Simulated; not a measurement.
# The cost of calculations on NaGeSiH5

NaGeSiH5 has 8 atoms, and is taken here as neutral and with spin multiplicity 1. A run at the r²SCAN-D4/def2-SVP level (90 basis functions) finished in 5.7 s, on 1 thread of an Intel Xeon at 2.5 GHz (Skylake/Cascade Lake).

Neighbour distances: Ge–Si 2.60 Å, Na–Ge 2.87 Å, Si–H 1.48 to 1.49 Å, Na–H 1.73 to 2.45 Å. No bond of normal length joins NaGeSiH4 and H, which come within 2.12 Å. Single points, run with an electronic-structure code. Each run used 1 thread of an Intel Xeon at 2.5 GHz (Skylake/Cascade Lake).
- r²SCAN-D4 (def2-SVP, 90 functions; no search from other starts): 5.7 s; energy −2531.15304 hartree
- HF (STO-3G, 41 functions): 0.79 s; energy −2499.75873 hartree

No cost ratio is given, since the runs differ in settings.

The r²SCAN-D4/def2-SVP run was launched with `dft run input.yaml --threads 1 --pin off --max-ram 2610MiB --events-out events.jsonl --progress --plain --runs-dir runs`.

Each time is the wall time of a single run on a shared host, where other jobs can slow it. The times of the program are those of a development build of December 2026. Unless noted, its times include a search for a lower state from other starts. The results hold for the settings shown, and need not be converged.
